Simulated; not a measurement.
# The cost of calculations on Li3As

The system is a crystal of composition Li3As. A run at the HSE06 level (8 atoms, 6×6×2 k mesh) finished in 75 s, on one NVIDIA H100 GPU and 2 threads of an AMD EPYC 7R13 (Zen 3). Every run below took under five minutes.

Cell: 8 atoms, space group P6_3/mmc, edges of 4.352, 4.352 and 7.773 Å, angles of 90°, 90° and 120°, 15.94 Å³ per atom. Single points with forces, stress and bands on a path, run with an electronic-structure code. Settings: no spin polarisation.
- PBE (plane waves to 420 eV with PAW; 12×12×4 mesh): 14 s on 2 threads of an AMD EPYC 7R13 (Zen 3); gap 0.64 eV, pressure 0.3 GPa, largest force 0.001 eV/Å
- r²SCAN (plane waves to 500 eV with PAW; 12×12×4 mesh): 16 s on 2 threads of an AMD EPYC 7R13 (Zen 3); gap 1.05 eV, pressure 0.0 GPa, largest force 0.004 eV/Å
- HSE06 (plane waves to 420 eV with PAW; 6×6×2 mesh; also fields on a grid): 75 s on one NVIDIA H100 GPU and 2 threads of an AMD EPYC 7R13 (Zen 3); gap 1.17 eV, pressure −0.3 GPa, largest force 0.010 eV/Å
- PBE0 (plane waves to 420 eV with PAW; 6×6×2 mesh; also fields on a grid): 81 s on one NVIDIA H100 GPU and 2 threads of an AMD EPYC 7R13 (Zen 3); gap 1.79 eV, pressure −0.3 GPa, largest force 0.011 eV/Å

No ratio to PBE is drawn for r²SCAN, HSE06 or PBE0, since the runs differ in hardware or settings.

Starting cell: 8 atoms, space group P6_3/mmc, edges of 4.366, 4.366 and 7.790 Å, angles of 90°, 90° and 120°, 16.07 Å³ per atom. Relaxations of cell and atoms, computed with an electronic-structure code. Settings: a 6×6×4 k mesh; no spin polarisation. Each run used 2 threads of an AMD EPYC 7R13 (Zen 3).
- PBEsol (plane waves to 420 eV with PAW): 12 s; relaxed volume 15.68 Å³/atom, gap 0.55 eV
- r²SCAN (plane waves to 500 eV with PAW; also fields on a grid): 21 s; relaxed volume 15.94 Å³/atom, gap 1.05 eV

No cost ratio is given, since the runs differ in settings.

The r²SCAN (relaxation) run was launched with `dft run input.yaml --threads 2 --pin off --max-ram 29491MiB --backend cpu --events-out ev --progress --plain --runs-dir out`.

Times are wall-clock times, each measured once on a shared host, where other jobs can slow it. Other jobs may have used the GPU too. The program was a development build of December 2026, and later builds may differ in speed. Gaps are read on the k mesh, which can miss the band edges. The results hold for the settings shown, and need not be converged.
